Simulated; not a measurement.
Timings for C4H4MnO10: PBE, RPA@PBE and more

C4H4MnO10 has 19 atoms, and is taken here with a charge of −1 and with spin multiplicity 5, which need not be its ground state. A run at the RPA@PBE/def2-TZVP level (503 basis functions) needed 7.5 s, on one NVIDIA H100 GPU and 2 threads of an AMD EPYC 7R13 (Zen 3), building on an earlier run. Every run below took under a minute.

Neighbour distances: Mn–O 1.89 to 2.22 Å, C–O 1.22 to 1.33 Å, C–C 1.57 Å, O–H 0.98 to 1.03 Å. No bond of normal length joins C4H2MnO9 and H2O, which come within 1.62 Å. Single points, computed with an electronic-structure code. Settings: unrestricted; no search from other starts. Each one ran with one NVIDIA H100 GPU and 2 threads of an AMD EPYC 7R13 (Zen 3).

Method     Basis                      Energy (hartree)  Correlation energy (hartree)  Wall time  Notes
PBE-D4     def2-TZVP (503 functions)  −2057.67480       –                             6.5 s      density fitting; started from an earlier run; also forces
r²SCAN-D4  def2-TZVP (503 functions)  −2058.37964       –                             4.8 s      density fitting; started from an earlier run
HF         STO-3G (92 functions)      −2028.20761       –                             1.5 s
PBE0-D4    def2-TZVP (503 functions)  −2057.63041       –                             3.8 s      density fitting; started from an earlier run
ωB97M-V    def2-TZVP (503 functions)  −2058.49175       –                             7.0 s      density fitting; started from an earlier run
B2PLYP     def2-SVPD (376 functions)  −2056.67804       –                             18 s       19 frozen orbitals; also forces
MP2        def2-TZVP (503 functions)  −2056.25378       −3.37144                      5.5 s      19 frozen orbitals; started from an earlier run
RPA@PBE    def2-TZVP (503 functions)  −2057.69849       −5.13849                      7.5 s      19 frozen orbitals; started from an earlier run

No ratio to PBE-D4/def2-TZVP is drawn for the higher levels, since the runs differ in settings. ⟨S²⟩ of the unrestricted determinant reaches 6.88, against 6.00 for a pure spin state.

The RPA@PBE/def2-TZVP run was launched with:
    dft run in.yaml --threads 2 --pin off --events-out ev --progress --plain --max-ram 22528MiB --backend cuda --devices 0, --max-vram 18GiB

Times are wall-clock times, each measured once on a host shared with other jobs, which makes it rough. Other jobs may have used the GPU too. The times of the program are those of a development build of December 2026. Results belong to these settings; their convergence is not shown here.
